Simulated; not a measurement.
# Timings for CH3AlNNa: PBE, CCSD(T) and more

CH3AlNNa has 7 atoms, and is taken here as neutral and with spin multiplicity 1. A run at the CCSD(T)/def2-TZVPP level (178 basis functions) finished in 37 s, on 2 threads of an Arm Neoverse V2.

Neighbour distances include: Na–Al 2.85 Å, Al–C 1.84 Å, C–N 1.28 Å, Al–H 1.61 Å. Single points, computed with an electronic-structure code. Settings: def2-TZVPP (178 functions). Each run used 2 threads of an Arm Neoverse V2.

| Method | Energy (hartree) | Correlation energy (hartree) | HOMO–LUMO gap (eV) | Wall time | Notes |
| --- | --- | --- | --- | --- | --- |
| PBE-D4 | −498.98081 | – | – | 1.8 s |  |
| r²SCAN-D4 | −499.22814 | – | – | 3.2 s |  |
| B3LYP-D4 | −499.39000 | – | – | 2.5 s |  |
| PBE0-D4 | −499.01570 | – | 3.07 | 2.1 s |  |
| ωB97M-V | −499.26707 | – | – | 8.0 s |  |
| CCSD(T) | −498.45350 | −0.66629 | – | 37 s | 8 frozen orbitals |

At the same numerical settings on the same kind of machine, r²SCAN-D4 took about 1.8 times as long as PBE-D4, ωB97M-V about 4.5 times and CCSD(T) about 21 times.

The CCSD(T) run was launched with `dft run in.yaml --threads 2 --pin off --events-out ev --progress --plain --max-ram 4352MiB`.

Times are wall-clock times, each measured once on a shared host, where other jobs can slow it. The program was a development build of December 2026, and later builds may differ in speed. Unless noted, its times include a search for a lower state from other starts. The results hold for the settings shown, and need not be converged.
